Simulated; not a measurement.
Si5N at 2 levels of theory: results, times and hardware

The system is a periodic cell of composition Si5N. A run at the r²SCAN level (12 atoms, 6×6×6 k mesh) needed 6.3 min, on 1 thread of an AMD EPYC 9R45 (Zen 5). Every run below took under ten minutes.

Cell: 12 atoms, space group P1, edges of 5.767, 5.931 and 6.260 Å, angles of 69.7°, 82.1° and 86.2°, 16.57 Å³ per atom. Single points with forces and stress, run with an electronic-structure code. Settings: no spin polarisation. Each one ran with 1 thread of an AMD EPYC 9R45 (Zen 5).

Method  Basis        k mesh  Gap (eV)  Pressure (GPa)  Largest force (eV/Å)  Wall time  Notes
PBE     PAW, 420 eV  4×4×4   0.73      0.0             0.055                 10 s
r²SCAN  PAW, 500 eV  6×6×6   0.79      −1.7            0.286                 6.3 min    also bands on a path, DOS and populations

No cost ratio is given, since the runs differ in settings.

The r²SCAN run was launched with:
    dft run input.yaml --threads 1 --pin off --max-ram 2560MiB --backend cpu --events-out ev --progress --plain --runs-dir out

Each time is the wall time of a single run on a host shared with other jobs, which makes it rough. The times of the program are those of a development build of December 2026. Gaps are read on the k mesh, which can miss the band edges. The results hold for the settings shown, and need not be converged.
